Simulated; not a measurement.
Si3NH8F at 2 levels of theory: results, times and hardware

Si3NH8F (SMILES F[SiH2]N([SiH3])[SiH3]) has 13 atoms, and is taken here as neutral and with spin multiplicity 3, which need not be its ground state. A run at the PBE0/def2-SVPD level (179 basis functions) needed 10 s, on 2 threads of an Intel Xeon 6975P-C (Granite Rapids).

Neighbour distances: Si–F 1.63 Å, Si–N 1.74 to 1.77 Å, Si–H 1.48 to 1.49 Å. Single point, run with an electronic-structure code. Settings: def2-SVPD (179 functions); unrestricted. PBE0 took 10 s on 2 threads of an Intel Xeon 6975P-C (Granite Rapids). Result: energy −1026.86442 hartree.

Another geometry was used too. Neighbour distances: Si–F 1.61 Å, Si–N 1.73 to 1.75 Å, Si–H 1.45 to 1.47 Å. Single point, computed with an electronic-structure code. Settings: def2-SVP (122 functions); unrestricted; no search from other starts. r²SCAN-D4 took 2.8 s on 2 threads of an Intel Xeon 6975P-C (Granite Rapids). Result: energy −1027.21997 hartree.

The PBE0/def2-SVPD run was launched with:
    dft run input.yaml --threads 2 --pin off --max-ram 5220MiB --events-out events.jsonl --progress --plain --runs-dir runs

Times are wall-clock times, each measured once on a shared host, where other jobs can slow it. The program was a development build of December 2026, and later builds may differ in speed. Unless noted, its times include a search for a lower state from other starts. The results hold for the settings shown, and need not be converged.
